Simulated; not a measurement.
# What PBE and CCSD(T) cost for CH5OSi

CH5OSi has 8 atoms, and is taken here with a charge of +1 and with spin multiplicity 1. A run at the CCSD(T)/def2-TZVPP level (174 basis functions) took 7.0 s, on 2 threads of an AMD EPYC 9R45 (Zen 5).

Neighbour distances: Si–O 1.89 Å, Si–C 1.85 Å, O–H 0.97 Å, C–H 1.09 to 1.10 Å. Single points, computed with an electronic-structure code. Settings: def2-TZVPP (174 functions). Each run used 2 threads of an AMD EPYC 9R45 (Zen 5).

| Method | Energy (hartree) | Correlation energy (hartree) | HOMO–LUMO gap (eV) | Wall time | Notes |
| --- | --- | --- | --- | --- | --- |
| PBE-D4 | −405.31772 | – | – | 0.55 s |  |
| r²SCAN-D4 | −405.50721 | – | – | 0.95 s |  |
| B3LYP-D4 | −405.63511 | – | – | 0.70 s |  |
| PBE0-D4 | −405.35074 | – | 4.89 | 0.75 s |  |
| ωB97M-V | −405.53644 | – | – | 1.9 s |  |
| CCSD(T) | −404.93993 | −0.56840 | – | 7.0 s | 7 frozen orbitals |

At the same numerical settings on the same kind of machine, CCSD(T) took about 3.6 times as long as ωB97M-V.

The CCSD(T) run was launched with `dft run in.yaml --threads 2 --pin off --events-out ev --progress --plain --max-ram 4352MiB`.

Each time is the wall time of a single run on a shared host, where other jobs can slow it. The times of the program are those of a development build of December 2026. Unless noted, its times include a search for a lower state from other starts. The results hold for the settings shown, and need not be converged.
